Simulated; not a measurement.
# Ba7Hf8MoO24: results and run times by method

The system is a supercell of composition Ba7Hf8MoO24 with a charge of +2 per cell. A run at the HSE06 level (40 atoms, 1×1×1 shifted k mesh) needed 3.3 min, on 7 threads of an Arm Neoverse V2. Every run below took under five minutes.

Cell: 40 atoms, edges of 8.315 Å, angles of 90°, 14.37 Å³ per atom. Single point with forces, populations and analysis of states, computed with an electronic-structure code. Settings: plane waves to 420 eV with PAW; a 1×1×1 shifted k mesh; no spin polarisation; symmetry off. HSE06 took 3.3 min on 7 threads of an Arm Neoverse V2. Result: gap 2.13 eV, largest force 0.256 eV/Å.

Starting cell: 40 atoms, edges of 8.315 Å, angles of 90°, 14.37 Å³ per atom. Its atoms' positions may differ from those above. Relaxation of the atoms, run with an electronic-structure code. Further output: populations. Settings: plane waves to 420 eV with PAW; a 1×1×1 shifted k mesh; no spin polarisation; symmetry off. PBEsol took 90 s on 7 threads of an Arm Neoverse V2. Result: gap 0.41 eV.

The HSE06 run was launched with `dft run in.yaml --threads 7 --pin off --max-ram 13300MiB --runs-dir r --events-out ev --progress --plain`.

Each time is the wall time of a single run on a host shared with other jobs, which makes it rough. The program was a development build of December 2026, and later builds may differ in speed. Gaps lie between the cell's highest filled and lowest empty level on the k mesh. The 1×1×1 mesh is coarse, and a denser one would cost more. Results belong to these settings; their convergence is not shown here.
